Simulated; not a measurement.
# Timings for HfSiNH4F3: PBE, PBE0 and more

HfSiNH4F3 has 10 atoms, and is taken here with a charge of −1 and with spin multiplicity 2. A run at the PBE0-D4/def2-TZVPD level (279 basis functions) finished in 21 s, on 4 threads of an Arm Neoverse V1. Every run below took under a minute.

Neighbour distances include: Hf–Si 3.36 Å, Hf–F 1.92 Å, Hf–N 2.04 Å, Si–N 1.76 Å. Single points, run with an electronic-structure code. Settings: def2-TZVPD (279 functions); unrestricted; no search from other starts; core potential. Each one ran with 4 threads of an Arm Neoverse V1.

| Method | Energy (hartree) | Wall time | Notes |
| --- | --- | --- | --- |
| PBE-D4 | −694.22183 | 10 s | started from an earlier run |
| r²SCAN-D4 | −694.53872 | 20 s | started from an earlier run |
| PBE0-D4 | −694.20507 | 21 s |  |

No ratio to PBE-D4 is drawn for r²SCAN-D4 or PBE0-D4, because of different settings or a start from an earlier run. The highest filled level lies above zero in at least one run, where the extra charge is then held only by the finite basis.

The PBE0-D4 run was launched with `dft run in.yaml --threads 4 --pin off --events-out ev --progress --plain --max-ram 4787MiB`.

Each time is the wall time of a single run on a host shared with other jobs, which makes it rough. The program was a development build of December 2026, and later builds may differ in speed. The results hold for the settings shown, and need not be converged.
